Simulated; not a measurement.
BSi16H24: results and run times by method

BSi16H24 has 41 atoms, and is taken here with a charge of +1 and with spin multiplicity 3, which need not be its ground state. A run at the B3LYP-D4/def2-TZVP level (767 basis functions) needed 23 s, on one NVIDIA H100 GPU and 2 threads of an AMD EPYC 7R13 (Zen 3), building on an earlier run. Every run below took under a minute.

Neighbour distances: Si–Si 2.35 to 2.39 Å, B–Si 2.00 to 2.06 Å, Si–H 1.51 Å. Single points, run with an electronic-structure code. Settings: def2-TZVP (767 functions); unrestricted; no search from other starts; density fitting. Hardware for each run: one NVIDIA H100 GPU and 2 threads of an AMD EPYC 7R13 (Zen 3).

Method    Energy (hartree)  Wall time  Notes
PBE-D4    −4668.79654       27 s       started from an earlier run
B3LYP-D4  −4671.56595       23 s       started from an earlier run
PBE0-D4   −4669.24791       36 s

No ratio to PBE-D4 is drawn for B3LYP-D4 or PBE0-D4, because of different settings or a start from an earlier run.

The B3LYP-D4 run was launched with:
    dft run in.yaml --threads 2 --pin off --events-out ev --progress --plain --max-ram 32768MiB --backend cuda --devices 0, --max-vram 18GiB

Each time is the wall time of a single run on a shared host, where other jobs can slow it. Other jobs may have used the GPU too. The times of the program are those of a development build of December 2026. The results hold for the settings shown, and need not be converged.
